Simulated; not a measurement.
# What r²SCAN and CCSD(T) cost for C5H5Cl3

C5H5Cl3 (SMILES CC1C(Cl)=CC1(Cl)Cl) has 13 atoms, and is taken here as neutral and with spin multiplicity 1. A run at the CCSD(T)/def2-SVP level (149 basis functions) needed 40 s, on 4 threads of an Arm Neoverse V1. Every run below took under a minute.

Neighbour distances: C–Cl 1.72 to 1.81 Å, C–C 1.34 to 1.58 Å, C–H 1.09 to 1.10 Å. Single points, computed with an electronic-structure code. Each run used 4 threads of an Arm Neoverse V1.
- MP2 (def2-TZVPP, 351 functions; 20 frozen orbitals): 22 s; energy −1572.18022 hartree, correlation energy −1.38719 hartree
- CCSD(T) (def2-SVP, 149 functions; 20 frozen orbitals): 40 s; energy −1571.29300 hartree, correlation energy −1.18841 hartree

No cost ratio is given, since the runs differ in settings.

Another geometry was used too. Neighbour distances: C–Cl 1.69 to 1.78 Å, C–C 1.34 to 1.56 Å, C–H 1.07 to 1.09 Å. Single point, computed with an electronic-structure code. Settings: def2-SVP (149 functions); no search from other starts. r²SCAN-D4 took 3.9 s on 4 threads of an Arm Neoverse V1. Result: energy −1573.31870 hartree.

The CCSD(T)/def2-SVP run was launched with `dft run input.yaml --threads 4 --pin off --max-ram 7830MiB --events-out events.jsonl --progress --plain --runs-dir runs`.

Times are wall-clock times, each measured once on a host shared with other jobs, which makes it rough. The program was a development build of December 2026, and later builds may differ in speed. Unless noted, its times include a search for a lower state from other starts. The results hold for the settings shown, and need not be converged.
